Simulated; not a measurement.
# C2H7NO2: results and run times by method

C2H7NO2 (SMILES CNC(O)O) has 12 atoms, and is taken here as neutral and with spin multiplicity 1. A run at the CCSD(T)/def2-TZVPP level (253 basis functions) finished in 3.2 min, on 4 threads of an Arm Neoverse V2. Every run below took under five minutes.

Neighbour distances include: C–O 1.40 Å, C–N 1.42 to 1.45 Å, O–H 0.96 Å, N–H 1.01 Å. Single points, computed with an electronic-structure code. Each run used 4 threads of an Arm Neoverse V2.

| Method | Basis | Energy (hartree) | Correlation energy (hartree) | HOMO–LUMO gap (eV) | Dipole (D) | Wall time | Notes |
| --- | --- | --- | --- | --- | --- | --- | --- |
| PBE-D4 | def2-TZVPP (253 functions) | −285.41548 | – | 5.83 | 1.02 | 2.3 s | also forces |
| r²SCAN-D4 | def2-TZVPP (253 functions) | −285.58903 | – | 6.89 | 1.06 | 4.6 s | also forces |
| B3LYP-D4 | def2-TZVPP (253 functions) | −285.75721 | – | 7.54 | 1.09 | 3.9 s | also forces |
| PBE0-D4 | def2-TZVPP (253 functions) | −285.42882 | – | 8.15 | – | 2.6 s |  |
| ωB97X-V | def2-TZVPP (253 functions) | −285.65137 | – | 12.51 | – | 7.0 s |  |
| B2PLYP | def2-TZVPP (253 functions) | −285.52559 | – | – | – | 4.9 s | 5 frozen orbitals |
| MP2 | def2-QZVPP (495 functions) | −285.22983 | −1.11643 | – | – | 24 s | 5 frozen orbitals |
| CCSD(T) | def2-TZVPP (253 functions) | −285.20945 | −1.10950 | – | – | 3.2 min | 5 frozen orbitals |

On like hardware and at like settings, r²SCAN-D4/def2-TZVPP took about 2.0 times as long as PBE-D4/def2-TZVPP, and B3LYP-D4/def2-TZVPP about 1.7 times. No ratio to PBE-D4/def2-TZVPP is drawn for the other higher levels, since the runs differ in settings.

The CCSD(T)/def2-TZVPP run was launched with `dft run in.yaml --threads 4 --pin off --events-out ev --progress --plain --max-ram 10444MiB`.

Times are wall-clock times, each measured once on a host shared with other jobs, which makes it rough. The times of the program are those of a development build of December 2026. Unless noted, its times include a search for a lower state from other starts. The results hold for the settings shown, and need not be converged.
